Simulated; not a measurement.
What PBE and CCSDT(Q) cost for GaPNH

GaPNH has 4 atoms, and is taken here with a charge of +1 and with spin multiplicity 2. A run at the CCSDT(Q)/cc-pVDZ level (64 basis functions) took 2.7 min, on 1 thread of an Arm Neoverse V2.

Neighbour distances: Ga–N 1.82 Å, P–N 1.53 Å, Ga–H 1.58 Å. Single points, run with an electronic-structure code. Hardware for each run: 1 thread of an Arm Neoverse V2.

Method    Basis                   Energy (hartree)  Correlation energy (hartree)  Wall time  Notes
BLYP      cc-pVDZ (64 functions)  −2321.28318       –                             3.4 s      unrestricted
PBE       cc-pVDZ (64 functions)  −2320.70158       –                             3.3 s      unrestricted
r²SCAN    cc-pVDZ (64 functions)  −2321.13907       –                             9.0 s      unrestricted
HF        cc-pVDZ (64 functions)  −2318.70149       –                             7.5 s      unrestricted
B3LYP     cc-pVDZ (64 functions)  −2321.27565       –                             4.0 s      unrestricted
PBE0      cc-pVDZ (64 functions)  −2320.75793       –                             4.1 s      unrestricted
ωB97M-V   cc-pVDZ (64 functions)  −2321.07046       –                             18 s       unrestricted
B2PLYP    cc-pVDZ (64 functions)  −2320.61769       –                             7.5 s      20 frozen orbitals; unrestricted
MP2       6-31G (53 functions)    −2318.50319       −0.17752                      5.5 s      20 frozen orbitals; unrestricted; density fitting; also forces
RPA@PBE   cc-pVDZ (64 functions)  −2319.17167       −0.52459                      4.8 s      20 frozen orbitals; unrestricted
CCSD(T)   cc-pVDZ (64 functions)  −2319.04417       −0.34268                      23 s       20 frozen orbitals; unrestricted
CCSDT     STO-3G (33 functions)   −2292.21905       −0.21370                      35 s       15 frozen orbitals; restricted open-shell
CCSDT(Q)  cc-pVDZ (64 functions)  −2319.04899       −0.34749                      2.7 min    20 frozen orbitals; unrestricted

No ratio to PBE/cc-pVDZ is drawn for the higher levels, because of different settings or searches for a lower state. ⟨S²⟩ of the unrestricted determinant reaches 1.28, against 0.75 for a pure spin state. CCSDT(Q)/cc-pVDZ lies 4.82 millihartree below CCSD(T)/cc-pVDZ. The T1 diagnostic reaches 0.073, so coupled cluster is less dependable here than usual.

The CCSDT(Q)/cc-pVDZ run was launched with:
    dft run in.yaml --threads 1 --pin off --events-out ev --progress --plain --max-ram 2393MiB

Times are wall-clock times, each measured once on a host shared with other jobs, which makes it rough. The program was a development build of December 2026, and later builds may differ in speed. Unless noted, its times include a search for a lower state from other starts. Results belong to these settings; their convergence is not shown here.
